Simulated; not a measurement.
# The cost of calculations on Ba8Zr8NO23

The system is a supercell of composition Ba8Zr8NO23 with a charge of −1 per cell. A run at the HSE06 level (40 atoms, 1×1×1 shifted k mesh) needed 8.1 s, on one NVIDIA GB200 GPU and 8 threads of an Arm Neoverse V2. Every run below took under a minute.

Cell: 40 atoms, edges of 8.362 Å, angles of 90°, 14.62 Å³ per atom. Single points with forces, populations and analysis of states, run with an electronic-structure code. Settings: a 1×1×1 shifted k mesh; no spin polarisation; symmetry off.

| Method | Basis | Gap (eV) | Largest force (eV/Å) | Wall time | Hardware |
| --- | --- | --- | --- | --- | --- |
| PBE | PAW, 420 eV | 3.22 | 0.064 | 26 s | 2 threads, AMD EPYC 7R13 (Zen 3) |
| r²SCAN | PAW, 500 eV | 3.60 | 0.099 | 44 s | 2 threads, AMD EPYC 7R13 (Zen 3) |
| HSE06 | PAW, 420 eV | 4.48 | 0.126 | 8.1 s | 1 × NVIDIA GB200 + 8 threads, Arm Neoverse V2 |
| PBE0 | PAW, 420 eV | 5.24 | 0.134 | 28 s | 1 × NVIDIA H100 + 2 threads, AMD EPYC 7R13 (Zen 3) |

No ratio to PBE is drawn for r²SCAN, HSE06 or PBE0, since the runs differ in hardware or settings. From PBE to HSE06 the gap goes from 3.22 to 4.48 eV.

The HSE06 run was launched with `dft run in.yaml --threads 8 --pin off --max-ram 118750MiB --runs-dir r --events-out ev --progress --plain --backend cuda --devices 0, --max-vram 170GiB`.

Times are wall-clock times, each measured once on a shared host, where other jobs can slow it. Other jobs may have used the GPU too. The program was a development build of December 2026, and later builds may differ in speed. Gaps lie between the cell's highest filled and lowest empty level on the k mesh. The 1×1×1 mesh is coarse, and a denser one would cost more. Results belong to these settings; their convergence is not shown here.
